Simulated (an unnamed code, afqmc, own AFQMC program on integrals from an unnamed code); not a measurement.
# What PBE and CCSD(T) cost for C4H11BS

C4H11BS has 17 atoms, and is taken here with a charge of +1 and with spin multiplicity 2. A run at the CCSD(T)/def2-TZVPP level (351 basis functions) needed 1.7 min in the unnamed code, on one NVIDIA H100 GPU and 1 thread of an AMD EPYC 7R13 (Zen 3).

Neighbour distances include: B–S 1.80 Å, C–C 1.53 to 1.54 Å, B–C 1.58 Å, S–H 1.35 Å. The geometry need not be a minimum. Single points, computed with the unnamed code. Settings: unrestricted. Each run used one NVIDIA H100 GPU and 1 thread of an AMD EPYC 7R13 (Zen 3).

| Method | Basis | Energy (hartree) | Correlation energy (hartree) | Wall time | Notes |
| --- | --- | --- | --- | --- | --- |
| PBE | def2-TZVP (258 functions) | −581.41271 | – | 9.5 s |  |
| r²SCAN | def2-TZVP (258 functions) | −581.70649 | – | 12 s |  |
| B3LYP | def2-TZVP (258 functions) | −581.87867 | – | 7.5 s |  |
| PBE0 | def2-TZVP (258 functions) | −581.47215 | – | 9.0 s |  |
| ωB97M-V | def2-TZVP (258 functions) | −581.70271 | – | 12 s |  |
| B2PLYP | def2-TZVP (258 functions) | −581.52054 | – | 10 s | 10 frozen orbitals |
| MP2 | def2-QZVPP (685 functions) | −580.91081 | −1.00414 | 16 s | 10 frozen orbitals |
| CCSD(T) | def2-TZVPP (351 functions) | −580.94845 | −1.06158 | 1.7 min | 10 frozen orbitals |

No ratio to PBE/def2-TZVP is drawn for the higher levels, because of different settings or searches for a lower state.

The geometry is the same as above. Single point, computed with afqmc (an in-house AFQMC program). Settings: def2-SVP (143 functions); unrestricted; 35 correlated electrons; integrals made beforehand. AFQMC/CISD (phaseless, with the CISD trial state; statistical error 1.06 millihartree) result: energy −580.43075 hartree.

The CCSD(T)/def2-TZVPP run was launched with `dft run in.yaml --threads 1 --pin off --events-out ev --progress --plain --max-ram 16896MiB --backend cuda --devices 0, --max-vram 18GiB`.

Each time is the wall time of a single run on a host shared with other jobs, which makes it rough. Other jobs may have used the GPU too. The times of the unnamed code are those of a development build of December 2026. Unless noted, its times include a search for a lower state from other starts. The results hold for the settings shown, and need not be converged.
